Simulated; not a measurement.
# SnGeSiH6: results and run times by method

SnGeSiH6 has 9 atoms, and is taken here as neutral and with spin multiplicity 1. A run at the r²SCAN-D4/def2-SVP level (106 basis functions) needed 2.3 s, on 2 threads of an AMD EPYC 7R43 (Zen 3). Every run below took under ten seconds.

Neighbour distances include: Sn–Ge 2.60 Å, Ge–Si 2.39 Å, Sn–H 1.81 to 2.12 Å, Ge–H 1.58 Å. Single points, run with an electronic-structure code. Each one ran with 2 threads of an AMD EPYC 7R43 (Zen 3).

| Method | Basis | Energy (hartree) | HOMO–LUMO gap (eV) | Wall time | Notes |
| --- | --- | --- | --- | --- | --- |
| r²SCAN-D4 | def2-SVP (106 functions) | −2584.05162 | 2.92 | 2.3 s | no search from other starts; core potential |
| HF | STO-3G (60 functions) | −8304.05972 | – | 0.69 s |  |

No cost ratio is given, since the runs differ in settings.

The r²SCAN-D4/def2-SVP run was launched with `dft run input.yaml --threads 2 --pin off --max-ram 4350MiB --events-out events.jsonl --progress --plain --runs-dir runs`.

Each time is the wall time of a single run on a host shared with other jobs, which makes it rough. The times of the program are those of a development build of December 2026. Unless noted, its times include a search for a lower state from other starts. Results belong to these settings; their convergence is not shown here.
